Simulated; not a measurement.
# SiP2NH7 at 3 levels of theory: results, times and hardware

SiP2NH7 (SMILES PN[SiH2]P) has 11 atoms, and is taken here as neutral and with spin multiplicity 1. A run at the CCSD(T)/def2-SVP level (103 basis functions) finished in 6.0 s, on 2 threads of an Arm Neoverse V1. Every run below took under ten seconds.

Neighbour distances include: Si–P 2.29 Å, P–N 1.74 Å, Si–N 1.75 Å, P–H 1.44 to 1.45 Å. Single points, run with an electronic-structure code. Hardware for each run: 2 threads of an Arm Neoverse V1.
- MP2 (def2-TZVPP, 255 functions; 16 frozen orbitals): 7.5 s; energy −1029.66832 hartree, correlation energy −0.65159 hartree
- CCSD(T) (def2-SVP, 103 functions; 16 frozen orbitals): 6.0 s; energy −1029.19966 hartree, correlation energy −0.59584 hartree

No ratio is drawn from the two times, since the runs differ in settings.

Another geometry was used too. Neighbour distances include: Si–P 2.24 Å, P–N 1.70 Å, Si–N 1.74 Å, P–H 1.38 to 1.41 Å. Single point, run with an electronic-structure code. Settings: def2-SVP (103 functions); no search from other starts. r²SCAN-D4 took 2.1 s on 2 threads of an Arm Neoverse V1. Result: energy −1030.71069 hartree.

The CCSD(T)/def2-SVP run was launched with `dft run input.yaml --threads 2 --pin off --max-ram 4350MiB --events-out events.jsonl --progress --plain --runs-dir runs`.

Each time is the wall time of a single run on a shared host, where other jobs can slow it. The program was a development build of December 2026, and later builds may differ in speed. Unless noted, its times include a search for a lower state from other starts. Results belong to these settings; their convergence is not shown here.
